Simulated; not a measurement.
C3H3NO2S at 2 levels of theory: results, times and hardware

C3H3NO2S (SMILES O=[SH]c1ccno1) has 10 atoms, and is taken here as neutral and with spin multiplicity 1. A run at the r²SCAN-D4/def2-SVP level (117 basis functions) took 1.8 s, on 2 threads of an Intel Xeon at 2.7 GHz. Every run below took under ten seconds.

Neighbour distances include: S–O 1.45 Å, C–S 1.82 Å, N–O 1.35 Å, C–O 1.34 Å. Single points, computed with an electronic-structure code. Hardware for each run: 2 threads of an Intel Xeon at 2.7 GHz.

Method     Basis                     Energy (hartree)  Wall time  Notes
r²SCAN-D4  def2-SVP (117 functions)  −718.81477        1.8 s      no search from other starts
HF         STO-3G (42 functions)     −708.30931        0.30 s

No cost ratio is given, since the runs differ in settings.

The r²SCAN-D4/def2-SVP run was launched with:
    dft run input.yaml --threads 2 --pin off --max-ram 4350MiB --events-out events.jsonl --progress --plain --runs-dir runs

Times are wall-clock times, each measured once on a host shared with other jobs, which makes it rough. The times of the program are those of a development build of December 2026. Unless noted, its times include a search for a lower state from other starts. The results hold for the settings shown, and need not be converged.
